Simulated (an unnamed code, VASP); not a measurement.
# Timings for La2Al3Sn: r²SCAN

The system is a periodic cell of composition La2Al3Sn. A run at the r²SCAN level (24 atoms, 3×3×3 k mesh) needed 18 s in the unnamed code, on 8 threads of an Intel Xeon 6975P-C (Granite Rapids).

Cell: 24 atoms, space group Pmm2, edges of 8.970, 9.002 and 9.004 Å, angles of 90°, 90° and 119.9°, 26.27 Å³ per atom. Single point with forces, stress and fields on a grid, run with the unnamed code. Settings: plane waves to 500 eV with PAW; a 3×3×3 k mesh; no spin polarisation. r²SCAN took 18 s on 8 threads of an Intel Xeon 6975P-C (Granite Rapids). Result: no gap, pressure 0.0 GPa, largest force 0.018 eV/Å.

Another cell: 24 atoms, space group Pmm2, edges of 8.980, 8.982 and 9.759 Å, angles of 76.7°, 62.6° and 60°, 25.22 Å³ per atom. Single point with forces and stress, computed with VASP 6.6.1. Settings: plane waves to 500 eV with PAW (Al, La, Sn_d); a 3×3×3 k mesh; no spin polarisation; PBEsol. Result: no gap, pressure 0.0 GPa, largest force 0.022 eV/Å.

The r²SCAN run was launched with `dft run input.yaml --threads 8 --pin off --max-ram 14336MiB --backend cpu --events-out ev --progress --plain --runs-dir out`.

Each time is the wall time of a single run on a host shared with other jobs, which makes it rough. The times of the unnamed code are those of a development build of December 2026. Results belong to these settings; their convergence is not shown here.
